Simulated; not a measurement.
# The cost of calculations on SiSbNH6O

SiSbNH6O (SMILES [OH][SbH][NH][SiH3]) has 10 atoms, and is taken here as neutral and with spin multiplicity 1. A run at the CCSD(T)/def2-TZVPP level (238 basis functions) finished in 4.9 min, on 4 threads of an Arm Neoverse N1.

Neighbour distances include: Sb–O 1.97 Å, Sb–N 2.01 Å, Si–N 1.73 Å, Sb–H 1.71 Å. Single points, computed with an electronic-structure code. Settings: core potential. Hardware for each run: 4 threads of an Arm Neoverse N1.

| Method | Basis | Energy (hartree) | Correlation energy (hartree) | HOMO–LUMO gap (eV) | Dipole (D) | Wall time | Notes |
| --- | --- | --- | --- | --- | --- | --- | --- |
| PBE-D4 | def2-TZVPP (238 functions) | −663.13182 | – | 4.57 | 2.52 | 4.0 s | also forces |
| r²SCAN-D4 | def2-TZVPP (238 functions) | −663.43325 | – | 5.12 | 2.57 | 8.0 s | also forces |
| B3LYP-D4 | def2-TZVPP (238 functions) | −663.55623 | – | 6.16 | 2.68 | 7.5 s | also forces |
| PBE0-D4 | def2-TZVPP (238 functions) | −663.17305 | – | 6.59 | – | 4.9 s |  |
| ωB97X-V | def2-TZVPP (238 functions) | −663.32502 | – | 10.71 | – | 13 s |  |
| B2PLYP | def2-TZVPP (238 functions) | −663.01003 | – | – | – | 9.5 s | 11 frozen orbitals |
| MP2 | def2-QZVPP (446 functions) | −662.34408 | −1.22295 | – | – | 30 s | 11 frozen orbitals |
| CCSD(T) | def2-TZVPP (238 functions) | −662.09536 | −0.99378 | – | – | 4.9 min | 11 frozen orbitals |

At the same numerical settings on the same kind of machine, r²SCAN-D4/def2-TZVPP took about 2.0 times as long as PBE-D4/def2-TZVPP, and B3LYP-D4/def2-TZVPP about 1.9 times. No ratio to PBE-D4/def2-TZVPP is drawn for the other higher levels, since the runs differ in settings.

The CCSD(T)/def2-TZVPP run was launched with `dft run in.yaml --threads 4 --pin off --events-out ev --progress --plain --max-ram 10444MiB`.

Times are wall-clock times, each measured once on a host shared with other jobs, which makes it rough. The times of the program are those of a development build of December 2026. Unless noted, its times include a search for a lower state from other starts. Results belong to these settings; their convergence is not shown here.
